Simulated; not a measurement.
How long does CCSD(T) take for C6H7NO?

C6H7NO (SMILES C=Cn1ccc(O)c1) has 15 atoms, and is taken here as neutral and with spin multiplicity 1. A run at the CCSD(T)/def2-SVP level (147 basis functions) took 1.8 min, on 2 threads of an Intel Xeon at 2.5 GHz (Skylake/Cascade Lake). Every run below took under five minutes.

Neighbour distances include: C–O 1.35 Å, C–N 1.38 to 1.39 Å, C–C 1.34 to 1.43 Å, O–H 0.97 Å. Single points, run with an electronic-structure code. Each run used 2 threads of an Intel Xeon at 2.5 GHz (Skylake/Cascade Lake).

Method   Basis                       Energy (hartree)  Correlation energy (hartree)  Wall time  Notes
MP2      def2-TZVPP (346 functions)  −362.07565        −1.39609                      47 s       8 frozen orbitals
CCSD(T)  def2-SVP (147 functions)    −361.50322        −1.23016                      1.8 min    8 frozen orbitals

No cost ratio is given, since the runs differ in settings.

Another geometry was used too. Neighbour distances include: C–O 1.36 Å, C–N 1.36 to 1.38 Å, C–C 1.33 to 1.42 Å, O–H 0.96 Å. Single point, run with an electronic-structure code. Settings: def2-SVP (147 functions); no search from other starts. r²SCAN-D4 took 5.7 s on 2 threads of an Intel Xeon at 2.5 GHz (Skylake/Cascade Lake). Result: energy −362.31029 hartree, HOMO–LUMO gap 3.82 eV.

The CCSD(T)/def2-SVP run was launched with:
    dft run input.yaml --threads 2 --pin off --max-ram 5220MiB --events-out events.jsonl --progress --plain --runs-dir runs

Times are wall-clock times, each measured once on a shared host, where other jobs can slow it. The program was a development build of December 2026, and later builds may differ in speed. Unless noted, its times include a search for a lower state from other starts. Results belong to these settings; their convergence is not shown here.
